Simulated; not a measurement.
# C3H6BFO: results and run times by method

C3H6BFO (SMILES BC1CC(F)O1) has 12 atoms, and is taken here as neutral and with spin multiplicity 1. A run at the CCSD(T)/def2-SVP level (114 basis functions) needed 12 s, on 2 threads of an Intel Xeon Platinum 8375C (Ice Lake).

Neighbour distances include: C–F 1.36 Å, C–O 1.39 to 1.44 Å, C–C 1.53 to 1.56 Å, B–C 1.55 Å. Single points, run with an electronic-structure code. Each one ran with 2 threads of an Intel Xeon Platinum 8375C (Ice Lake).

| Method | Basis | Energy (hartree) | Correlation energy (hartree) | Wall time | Notes |
| --- | --- | --- | --- | --- | --- |
| MP2 | def2-TZVPP (270 functions) | −317.22383 | −1.07355 | 6.3 s | 6 frozen orbitals |
| CCSD(T) | def2-SVP (114 functions) | −316.70182 | −0.92543 | 12 s | 6 frozen orbitals |

No ratio is drawn from the two times, since the runs differ in settings.

Another geometry was used too. Neighbour distances include: C–F 1.38 Å, C–O 1.39 to 1.46 Å, C–C 1.53 to 1.55 Å, B–C 1.57 Å. Single point, computed with an electronic-structure code. Settings: def2-SVP (114 functions); no search from other starts. r²SCAN-D4 took 1.5 s on 2 threads of an Intel Xeon Platinum 8375C (Ice Lake). Result: energy −317.36552 hartree, HOMO–LUMO gap 4.23 eV.

The CCSD(T)/def2-SVP run was launched with `dft run input.yaml --threads 2 --pin off --max-ram 5220MiB --events-out events.jsonl --progress --plain --runs-dir runs`.

Times are wall-clock times, each measured once on a shared host, where other jobs can slow it. The program was a development build of December 2026, and later builds may differ in speed. Unless noted, its times include a search for a lower state from other starts. Results belong to these settings; their convergence is not shown here.
